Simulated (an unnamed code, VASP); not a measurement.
Ti4Si10 at 2 levels of theory: results, times and hardware

The system is a slab of composition Ti4Si10. A run at the r²SCAN level (14 atoms, 10×10×1 k mesh) took 30 min in VASP, with 4 MPI ranks on an Intel Xeon Platinum 8259CL (Cascade Lake).

Cell: 14 atoms, edges of 3.528, 3.565 and 28.516 Å, angles of 90°. Single point with forces and stress, computed with VASP 6.6.1. Settings: plane waves to 520 eV with PAW (Si, Ti_sv); a 10×10×1 k mesh; no spin polarisation. r²SCAN took 30 min with 4 MPI ranks on an Intel Xeon Platinum 8259CL (Cascade Lake). Result: no gap, largest force 0.015 eV/Å.

The time of r²SCAN includes a first step with PBE, which took 5.4 min.

Starting cell: 14 atoms, edges of 3.528, 3.565 and 28.516 Å, angles of 90°. Its atoms' positions may differ from those above. Relaxation of the atoms, computed with the unnamed code. Further output: fields on a grid. Settings: plane waves to 500 eV with PAW; a 10×10×1 k mesh; no spin polarisation; r²SCAN. Result: no gap.

Another structure of this composition: 14 atoms, edges of 3.530, 3.565 and 31.527 Å, angles of 90°. Single point with forces, stress and fields on a grid, computed with VASP 6.6.1. Settings: plane waves to 400 eV with PAW (Si, Ti_sv); a 14×14×1 k mesh; no spin polarisation. PBE took 38 min with 1 MPI rank on an AMD EPYC (Zen 5). Result: no gap, largest force 0.936 eV/Å.

The forces show that the atoms are well away from equilibrium.

Each step of the r²SCAN (VASP) run was launched with:
    mpirun -np 4 vasp_std > vasp.out

Each time is the wall time of a single run on a host shared with other jobs, which makes it rough. The results hold for the settings shown, and need not be converged.
